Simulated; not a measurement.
How long does CCSD(T) take for C2H2BNa?

C2H2BNa has 6 atoms, and is taken here as neutral and with spin multiplicity 1. A run at the CCSD(T)/def2-TZVPP level (153 basis functions) needed 25 s, on 2 threads of an Arm Neoverse V2. Every run below took under a minute.

Neighbour distances include: Na–C 2.35 to 2.39 Å, Na–B 2.75 Å, C–C 1.31 Å, B–C 1.39 Å. Single points, computed with an electronic-structure code. Settings: def2-TZVPP (153 functions). Each run used 2 threads of an Arm Neoverse V2.

Method     Energy (hartree)  Correlation energy (hartree)  HOMO–LUMO gap (eV)  Wall time  Notes
PBE-D4     −264.21948        –                             –                   1.6 s
r²SCAN-D4  −264.38410        –                             –                   3.1 s
B3LYP-D4   −264.50621        –                             –                   2.3 s
PBE0-D4    −264.24027        –                             3.03                2.0 s
ωB97M-V    −264.41567        –                             –                   8.0 s
CCSD(T)    −263.97980        −0.62670                      –                   25 s       4 frozen orbitals

At the same numerical settings on the same kind of machine, r²SCAN-D4 took about 2.0 times as long as PBE-D4, ωB97M-V about 5.2 times and CCSD(T) about 16 times.

The CCSD(T) run was launched with:
    dft run in.yaml --threads 2 --pin off --events-out ev --progress --plain --max-ram 4352MiB

Times are wall-clock times, each measured once on a shared host, where other jobs can slow it. The program was a development build of December 2026, and later builds may differ in speed. Unless noted, its times include a search for a lower state from other starts. The results hold for the settings shown, and need not be converged.
